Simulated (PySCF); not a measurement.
C9H22Si at 2 levels of theory: results, times and hardware

C9H22Si (SMILES CCC(C)CCCC(C)[SiH3]) has 32 atoms, and is taken here as neutral and with spin multiplicity 1. An NMR calculation at the PBE0/6-31G* level (188 basis functions) finished in 40 s in PySCF, on 1 thread of an Arm Neoverse V1. Every run below took under a minute.

Neighbour distances: Si–C 1.91 Å, C–C 1.52 to 1.54 Å, Si–H 1.46 to 1.47 Å, C–H 1.09 to 1.10 Å. NMR calculations, computed with PySCF 2.14.0 (with in-house routines). Settings: 6-31G* (188 functions); density fitting. Hardware for each run: 1 thread of an Arm Neoverse V1.

Method  Mean C shielding (ppm)  Mean H shielding (ppm)  HOMO–LUMO gap (eV)  Wall time
PBE0    167.8                   30.74                   9.33                40 s
ωB97X   171.1                   30.89                   13.74               46 s

No ratio is drawn from the two times, since the runs differ in settings.

Each time is the wall time of a single run on a host shared with other jobs, which makes it rough. The results hold for the settings shown, and need not be converged.
